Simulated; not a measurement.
How long does CCSD(T) take for C3H7NSn?

C3H7NSn (SMILES CC1=N[CH]1[SnH3]) has 12 atoms, and is taken here as neutral and with spin multiplicity 1. A run at the CCSD(T)/def2-TZVPP level (272 basis functions) needed 83 s, on 4 threads of an Intel Xeon 6975P-C (Granite Rapids). Every run below took under five minutes.

Neighbour distances include: Sn–C 2.14 Å, C–N 1.25 to 1.55 Å, C–C 1.45 to 1.47 Å, Sn–H 1.71 Å. Single points, run with an electronic-structure code. Settings: core potential. Hardware for each run: 4 threads of an Intel Xeon 6975P-C (Granite Rapids).

Method     Basis                       Energy (hartree)  Correlation energy (hartree)  HOMO–LUMO gap (eV)  Dipole (D)  Wall time  Notes
BLYP-D4    def2-TZVPP (272 functions)  −387.43392        –                             4.77                –           1.6 s
revPBE-D4  def2-TZVPP (272 functions)  −387.57346        –                             4.80                –           1.6 s
B97M-V     def2-TZVPP (272 functions)  −387.54879        –                             5.32                –           5.5 s
r²SCAN-D4  def2-TZVPP (272 functions)  −387.52431        –                             5.18                2.83        2.9 s      also forces
HSE06-D4   def2-TZVPP (272 functions)  −387.33720        –                             6.24                –           2.3 s
LC-ωPBE    def2-TZVPP (272 functions)  −387.46810        –                             12.03               –           1.9 s
PBE0-D4    def2-TZVPP (272 functions)  −387.34961        –                             7.02                –           2.3 s
B2PLYP     def2-TZVPP (272 functions)  −387.18099        –                             –                   –           4.3 s      8 frozen orbitals
MP2        def2-QZVPP (520 functions)  −386.73124        −1.28497                      –                   –           18 s       8 frozen orbitals
RPA@PBE    def2-TZVPP (272 functions)  −386.99150        −1.61524                      –                   –           4.6 s      8 frozen orbitals
CCSD(T)    def2-TZVPP (272 functions)  −386.53785        −1.10107                      –                   –           83 s       8 frozen orbitals

On like hardware and at like settings, B2PLYP/def2-TZVPP took about 2.7 times as long as BLYP-D4/def2-TZVPP, RPA@PBE/def2-TZVPP about 2.8 times and CCSD(T)/def2-TZVPP about 52 times. No ratio to BLYP-D4/def2-TZVPP is drawn for r²SCAN-D4/def2-TZVPP or MP2/def2-QZVPP, since the runs differ in settings.

Times are wall-clock times, each measured once on a host shared with other jobs, which makes it rough. The times of the program are those of a development build of December 2026. Unless noted, its times include a search for a lower state from other starts. Results belong to these settings; their convergence is not shown here.
